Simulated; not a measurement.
# What PBE and CCSD(T) cost for CH5LiOSi

CH5LiOSi (SMILES [Li][O][SiH2]C) has 9 atoms, and is taken here as neutral and with spin multiplicity 1. A run at the CCSD(T)/def2-TZVPP level (193 basis functions) took 54 s, on 2 threads of an Arm Neoverse V2. Every run below took under a minute.

Neighbour distances include: Si–O 1.60 Å, Si–C 1.88 Å, Li–O 1.62 Å, Si–H 1.50 Å. Single points, run with an electronic-structure code. Settings: def2-TZVPP (193 functions). Each run used 2 threads of an Arm Neoverse V2.
- PBE-D4: 2.1 s; energy −413.19526 hartree
- r²SCAN-D4: 4.4 s; energy −413.41648 hartree
- B3LYP-D4: 2.6 s; energy −413.55586 hartree
- PBE0-D4: 2.9 s; energy −413.23697 hartree, HOMO–LUMO gap 5.53 eV
- ωB97M-V: 11 s; energy −413.42960 hartree
- CCSD(T) (7 frozen orbitals): 54 s; energy −412.82973 hartree, correlation energy −0.64416 hartree

At the same numerical settings on the same kind of machine, r²SCAN-D4 took about 2.1 times as long as PBE-D4, ωB97M-V about 5.0 times and CCSD(T) about 25 times.

The CCSD(T) run was launched with `dft run in.yaml --threads 2 --pin off --events-out ev --progress --plain --max-ram 4352MiB`.

Times are wall-clock times, each measured once on a shared host, where other jobs can slow it. The times of the program are those of a development build of December 2026. Unless noted, its times include a search for a lower state from other starts. Results belong to these settings; their convergence is not shown here.
